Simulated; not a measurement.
# C2BK: results and run times by method

C2BK has 4 atoms, and is taken here with a charge of −1 and with spin multiplicity 2. A run at the r²SCAN-D4/def2-SVPD level (87 basis functions) finished in 15 s, on 1 thread of an Intel Xeon at 2.5 GHz (Skylake/Cascade Lake). Every run below took under a minute.

Neighbour distances: K–C 2.84 to 2.85 Å, C–C 1.62 Å, B–C 1.45 Å. Single points, run with an electronic-structure code. Settings: unrestricted. Hardware for each run: 1 thread of an Intel Xeon at 2.5 GHz (Skylake/Cascade Lake).
- r²SCAN-D4 (def2-SVPD, 87 functions; no search from other starts): 15 s; energy −700.54241 hartree
- HF (STO-3G, 28 functions): 9.3 s; energy −691.82318 hartree

No ratio is drawn from the two times, since the runs differ in settings. ⟨S²⟩ of the unrestricted determinant reaches 1.53, against 0.75 for a pure spin state.

The r²SCAN-D4/def2-SVPD run was launched with `dft run input.yaml --threads 1 --pin off --max-ram 2610MiB --events-out events.jsonl --progress --plain --runs-dir runs`.

Times are wall-clock times, each measured once on a shared host, where other jobs can slow it. The program was a development build of December 2026, and later builds may differ in speed. Unless noted, its times include a search for a lower state from other starts. The results hold for the settings shown, and need not be converged.
